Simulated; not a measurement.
# Timings for C3H3AlF: HF and r²SCAN

C3H3AlF (SMILES [CH]=C=[CH][AlH][F]) has 8 atoms, and is taken here as neutral and with spin multiplicity 2. A run at the r²SCAN-D4/def2-SVP level (89 basis functions) took 2.9 s, on 2 threads of an Intel Xeon Platinum 8259CL (Cascade Lake). Every run below took under ten seconds.

Neighbour distances include: Al–F 1.65 Å, Al–C 1.96 Å, C–C 1.22 to 1.37 Å, Al–H 1.52 Å. Single points, computed with an electronic-structure code. Settings: unrestricted. Each one ran with 2 threads of an Intel Xeon Platinum 8259CL (Cascade Lake).

| Method | Basis | Energy (hartree) | Wall time | Notes |
| --- | --- | --- | --- | --- |
| r²SCAN-D4 | def2-SVP (89 functions) | −457.97451 | 2.9 s | no search from other starts |
| HF | STO-3G (32 functions) | −450.94626 | 0.36 s |  |

No cost ratio is given, since the runs differ in settings. ⟨S²⟩ of the unrestricted determinant reaches 1.11, against 0.75 for a pure spin state.

The r²SCAN-D4/def2-SVP run was launched with `dft run input.yaml --threads 2 --pin off --max-ram 4350MiB --events-out events.jsonl --progress --plain --runs-dir runs`.

Each time is the wall time of a single run on a host shared with other jobs, which makes it rough. The program was a development build of December 2026, and later builds may differ in speed. Unless noted, its times include a search for a lower state from other starts. Results belong to these settings; their convergence is not shown here.
